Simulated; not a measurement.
# How long does CCSD(T) take for Si2F6?

Si2F6 has 8 atoms, and is taken here with a charge of +1 and with spin multiplicity 2. A run at the CCSD(T)/def2-TZVPP level (270 basis functions) took 22 s, on one NVIDIA H100 GPU and 2 threads of an AMD EPYC 7R13 (Zen 3). Every run below took under a minute.

Neighbour distances: Si–Si 2.33 Å, Si–F 1.57 Å. Single points, run with an electronic-structure code. Settings: unrestricted.

| Method | Basis | Energy (hartree) | Correlation energy (hartree) | Wall time | Hardware | Notes |
| --- | --- | --- | --- | --- | --- | --- |
| PBE-D4 | def2-TZVPP (270 functions) | −1177.45804 | – | 11 s | 2 threads, AMD EPYC 7R13 (Zen 3) |  |
| r²SCAN-D4 | def2-TZVPP (270 functions) | −1178.02140 | – | 17 s | 2 threads, AMD EPYC 7R13 (Zen 3) |  |
| B3LYP-D4 | def2-TZVPP (270 functions) | −1178.34026 | – | 12 s | 2 threads, AMD EPYC 7R13 (Zen 3) |  |
| PBE0-D4 | def2-TZVPP (270 functions) | −1177.48626 | – | 11 s | 2 threads, AMD EPYC 7R13 (Zen 3) |  |
| ωB97M-V | def2-TZVPP (270 functions) | −1178.12510 | – | 27 s | 2 threads, AMD EPYC 7R13 (Zen 3) |  |
| B2PLYP | def2-TZVPP (270 functions) | −1177.75601 | – | 20 s | 2 threads, AMD EPYC 7R13 (Zen 3) | 16 frozen orbitals |
| MP2 | def2-QZVPP (482 functions) | −1176.67386 | −1.86221 | 4.5 s | 1 × NVIDIA H100 + 2 threads, AMD EPYC 7R13 (Zen 3) | 16 frozen orbitals |
| CCSD(T) | def2-TZVPP (270 functions) | −1176.51590 | −1.75428 | 22 s | 1 × NVIDIA H100 + 2 threads, AMD EPYC 7R13 (Zen 3) | 16 frozen orbitals |

No ratio to PBE-D4/def2-TZVPP is drawn for the higher levels, because of different hardware or settings or searches for a lower state.

The CCSD(T)/def2-TZVPP run was launched with `dft run in.yaml --threads 2 --pin off --events-out ev --progress --plain --max-ram 22528MiB --backend cuda --devices 0, --max-vram 18GiB`.

Times are wall-clock times, each measured once on a shared host, where other jobs can slow it. Other jobs may have used the GPU too. The program was a development build of December 2026, and later builds may differ in speed. Unless noted, its times include a search for a lower state from other starts. The results hold for the settings shown, and need not be converged.
